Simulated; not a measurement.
# How long does CCSD(T) take for CH4F2OSi2?

CH4F2OSi2 (SMILES OC1[SiH2][Si]1(F)F) has 10 atoms, and is taken here as neutral and with spin multiplicity 1. A run at the CCSD(T)/def2-TZVPP level (264 basis functions) finished in 3.9 min, on 4 threads of an Arm Neoverse V2.

Neighbour distances include: Si–Si 2.25 Å, Si–F 1.58 to 1.59 Å, Si–C 1.85 to 1.96 Å, C–O 1.39 Å. Single points, run with an electronic-structure code. Each run used 4 threads of an Arm Neoverse V2.

| Method | Basis | Energy (hartree) | Correlation energy (hartree) | HOMO–LUMO gap (eV) | Dipole (D) | Wall time | Notes |
| --- | --- | --- | --- | --- | --- | --- | --- |
| PBE-D4 | def2-TZVPP (264 functions) | −894.02824 | – | 4.27 | 2.84 | 2.3 s | also forces |
| r²SCAN-D4 | def2-TZVPP (264 functions) | −894.44626 | – | 4.83 | 2.90 | 4.6 s | also forces |
| PBE0-D4 | def2-TZVPP (264 functions) | −894.08287 | – | 6.34 | – | 3.2 s |  |
| ωB97M-V | def2-TZVPP (264 functions) | −894.50850 | – | 10.15 | 3.00 | 12 s | also forces |
| ωB97X-V | def2-TZVPP (264 functions) | −894.43720 | – | 10.62 | – | 8.0 s |  |
| B2PLYP | def2-TZVPP (264 functions) | −894.20621 | – | – | – | 6.0 s | 14 frozen orbitals |
| MP2 | def2-QZVPP (488 functions) | −893.28857 | −1.23129 | – | – | 23 s | 14 frozen orbitals |
| CCSD(T) | def2-TZVPP (264 functions) | −893.23048 | −1.20630 | – | – | 3.9 min | 14 frozen orbitals |

On like hardware and at like settings, r²SCAN-D4/def2-TZVPP took about 2.0 times as long as PBE-D4/def2-TZVPP, and ωB97M-V/def2-TZVPP about 5.0 times. No ratio to PBE-D4/def2-TZVPP is drawn for the other higher levels, since the runs differ in settings.

The CCSD(T)/def2-TZVPP run was launched with `dft run in.yaml --threads 4 --pin off --events-out ev --progress --plain --max-ram 10444MiB`.

Each time is the wall time of a single run on a host shared with other jobs, which makes it rough. The times of the program are those of a development build of December 2026. Unless noted, its times include a search for a lower state from other starts. Results belong to these settings; their convergence is not shown here.
